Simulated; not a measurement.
The cost of calculations on C3H10OSi3

C3H10OSi3 (SMILES C=C[SiH]([SiH3])[SiH2]C=O) has 17 atoms, and is taken here as neutral and with spin multiplicity 1. A run at the r²SCAN-D4/def2-SVP level (160 basis functions) needed 7.8 s, on 2 threads of an Intel Xeon at 2.5 GHz (Skylake/Cascade Lake).

Neighbour distances include: Si–Si 2.33 Å, Si–C 1.89 to 1.92 Å, C–O 1.21 Å, C–C 1.32 Å. Single points, computed with an electronic-structure code. Each run used 2 threads of an Intel Xeon at 2.5 GHz (Skylake/Cascade Lake).

Method     Basis                     Energy (hartree)  HOMO–LUMO gap (eV)  Wall time  Notes
r²SCAN-D4  def2-SVP (160 functions)  −1063.37092       3.31                7.8 s      no search from other starts
HF         STO-3G (57 functions)     −1048.64974       –                   1.3 s

No cost ratio is given, since the runs differ in settings.

The r²SCAN-D4/def2-SVP run was launched with:
    dft run input.yaml --threads 2 --pin off --max-ram 5220MiB --events-out events.jsonl --progress --plain --runs-dir runs

Times are wall-clock times, each measured once on a shared host, where other jobs can slow it. The times of the program are those of a development build of December 2026. Unless noted, its times include a search for a lower state from other starts. The results hold for the settings shown, and need not be converged.
